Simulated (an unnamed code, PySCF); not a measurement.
# How long does CCSD(T) take for C4F6?

C4F6 (SMILES FC(F)(F)C#CC(F)(F)F) has 10 atoms, and is taken here as neutral and with spin multiplicity 1. A run at the CCSD(T)/def2-SVP level (140 basis functions) took 7.5 s in the unnamed code, on 8 threads of an Intel Xeon 6975P-C (Granite Rapids).

Neighbour distances: C–F 1.33 Å, C–C 1.20 to 1.47 Å. Single points, run with the unnamed code. Settings: def2-SVP (140 functions). Each run used 8 threads of an Intel Xeon 6975P-C (Granite Rapids).

| Method | Energy (hartree) | Correlation energy (hartree) | Wall time | Notes |
| --- | --- | --- | --- | --- |
| BLYP | −750.74593 | – | 0.38 s |  |
| PBE | −750.10841 | – | 0.36 s |  |
| r²SCAN | −750.50515 | – | 0.70 s |  |
| HF | −747.44373 | – | 0.38 s |  |
| CAM-B3LYP | −750.63154 | – | 0.64 s |  |
| PBE0-D4 | −750.11098 | – | 0.56 s |  |
| ωB97M-V | −750.65820 | – | 1.6 s |  |
| B2PLYP | −750.24882 | – | 0.84 s | 10 frozen orbitals |
| MP2 | −749.03719 | −1.59346 | 0.50 s | 10 frozen orbitals |
| RPA@PBE | −749.66591 | −2.31856 | 0.76 s | 10 frozen orbitals |
| CCSD(T) | −749.09930 | −1.65557 | 7.5 s | 10 frozen orbitals |

No ratio to PBE is drawn for the higher levels, because of different settings or a very short run. MP2 gives 96 % of the correlation energy of CCSD(T).

Another geometry was used too. Neighbour distances: C–F 1.33 Å, C–C 1.19 to 1.47 Å. Single points, computed with PySCF 2.14.0. Settings: density fitting. Each one ran with 2 threads of an Intel Xeon Platinum 8259CL (Cascade Lake).

| Method | Basis | Energy (hartree) | Correlation energy (hartree) | HOMO–LUMO gap (eV) | Notes |
| --- | --- | --- | --- | --- | --- |
| PBE-D4 | def2-TZVPP (310 functions) | −751.01159 | – | 6.40 |  |
| r²SCAN-D4 | def2-TZVPP (310 functions) | −751.42110 | – | 6.91 |  |
| B3LYP-D4 | def2-TZVPP (310 functions) | −751.74858 | – | 8.33 |  |
| B2PLYP | def2-TZVPP (310 functions) | −751.30578 | – | – | 10 frozen orbitals |
| MP2 | def2-TZVPP (310 functions) | −750.44444 | −2.07862 | – | 10 frozen orbitals |
| CCSD(T) | def2-SVP (140 functions) | −749.09878 | −1.65587 | – | 10 frozen orbitals |

The CCSD(T)/def2-SVP (unnamed code) run was launched with `dft run job.yaml --threads 8 --pin off --max-ram 17400MiB --events-out events.jsonl --progress --plain --runs-dir runs`.

Times are wall-clock times, each measured once on a shared host, where other jobs can slow it. The times of the unnamed code are those of a development build of December 2026. Unless noted, its times include a search for a lower state from other starts. The results hold for the settings shown, and need not be converged.
